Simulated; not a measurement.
# CH9B3N4 at 3 levels of theory: results, times and hardware

CH9B3N4 (SMILES CN1BNBNB1N) has 17 atoms, and is taken here as neutral and with spin multiplicity 1. A run at the CCSD(T)/def2-SVP level (157 basis functions) finished in 2.6 min, on 2 threads of an Arm Neoverse N1.

Neighbour distances include: C–N 1.46 Å, B–N 1.42 to 1.46 Å, N–H 1.02 Å, C–H 1.11 Å. Single points, run with an electronic-structure code. Each run used 2 threads of an Arm Neoverse N1.

| Method | Basis | Energy (hartree) | Correlation energy (hartree) | Wall time | Notes |
| --- | --- | --- | --- | --- | --- |
| MP2 | def2-TZVPP (374 functions) | −336.67767 | −1.29151 | 34 s | 8 frozen orbitals |
| CCSD(T) | def2-SVP (157 functions) | −336.16293 | −1.14994 | 2.6 min | 8 frozen orbitals |

No ratio is drawn from the two times, since the runs differ in settings.

Another geometry was used too. Neighbour distances include: C–N 1.45 Å, B–N 1.41 to 1.44 Å, N–H 1.00 to 1.01 Å, C–H 1.09 Å. Single point, run with an electronic-structure code. Settings: def2-SVP (157 functions); no search from other starts. r²SCAN-D4 took 6.9 s on 2 threads of an Arm Neoverse N1. Result: energy −336.92659 hartree, HOMO–LUMO gap 5.96 eV.

The CCSD(T)/def2-SVP run was launched with `dft run input.yaml --threads 2 --pin off --max-ram 5220MiB --events-out events.jsonl --progress --plain --runs-dir runs`.

Times are wall-clock times, each measured once on a host shared with other jobs, which makes it rough. The program was a development build of December 2026, and later builds may differ in speed. Unless noted, its times include a search for a lower state from other starts. Results belong to these settings; their convergence is not shown here.
